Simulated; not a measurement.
# CoSi6 at 3 levels of theory: results, times and hardware

CoSi6 has 7 atoms, and is taken here with a charge of +1 and with spin multiplicity 3, which need not be its ground state. A run at the PBE0-D4/def2-TZVP level (267 basis functions) finished in 2.5 min, on 4 threads of an Arm Neoverse V1. Every run below took under five minutes.

Neighbour distances: Co–Si 2.14 to 2.79 Å, Si–Si 2.38 to 2.61 Å. Single points, computed with an electronic-structure code. Settings: def2-TZVP (267 functions); unrestricted; no search from other starts. Each run used 4 threads of an Arm Neoverse V1.

| Method | Energy (hartree) | Wall time | Notes |
| --- | --- | --- | --- |
| PBE-D4 | −3118.48539 | 33 s | started from an earlier run |
| r²SCAN-D4 | −3119.36526 | 94 s | started from an earlier run |
| PBE0-D4 | −3118.56657 | 2.5 min |  |

No ratio to PBE-D4 is drawn for r²SCAN-D4 or PBE0-D4, because of different settings or a start from an earlier run.

The PBE0-D4 run was launched with `dft run in.yaml --threads 4 --pin off --events-out ev --progress --plain --max-ram 4787MiB`.

Each time is the wall time of a single run on a host shared with other jobs, which makes it rough. The program was a development build of December 2026, and later builds may differ in speed. Results belong to these settings; their convergence is not shown here.
